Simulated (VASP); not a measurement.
# How long does HSE06 take for Li2GeTeCl6?

The system is a crystal of composition Li2GeTeCl6. A run at the HSE06 level (10 atoms, 2×2×2 k mesh) finished in 18 min in VASP, with 1 MPI rank on an Intel Xeon.

Cell: 10 atoms, space group R3, edges of 6.385, 6.385 and 7.134 Å, angles of 116.6°, 116.6° and 60°, 21.56 Å³ per atom. Single points with forces and stress, computed with VASP 6.6.1. Settings: no spin polarisation. Each run used 1 MPI rank on an Intel Xeon.

| Method | Basis | k mesh | Gap (eV) | Pressure (GPa) | Largest force (eV/Å) | Wall time | Notes |
| --- | --- | --- | --- | --- | --- | --- | --- |
| PBE | PAW (Cl, Ge_d, Li_sv, Te), 750 eV | 6×6×6 | 0.04 | 17.6 | 3.496 | 11 min |  |
| HSE06 | PAW (Cl, Ge_d, Li_sv, Te), 650 eV | 2×2×2 | 0.22 | 16.7 | 3.339 | 18 min | PRECFOCK = Fast; also fields on a grid |

No ratio is drawn from the two times, since the runs differ in settings. The forces show that the atoms are well away from equilibrium. The time of HSE06 includes a first step with PBE, which took 72 s.

Each step of the HSE06 run was launched with `mpirun -np 1 vasp_std > vasp.out`.

Each time is the wall time of a single run on a shared host, where other jobs can slow it. Gaps are read on the k mesh, which can miss the band edges. The results hold for the settings shown, and need not be converged.
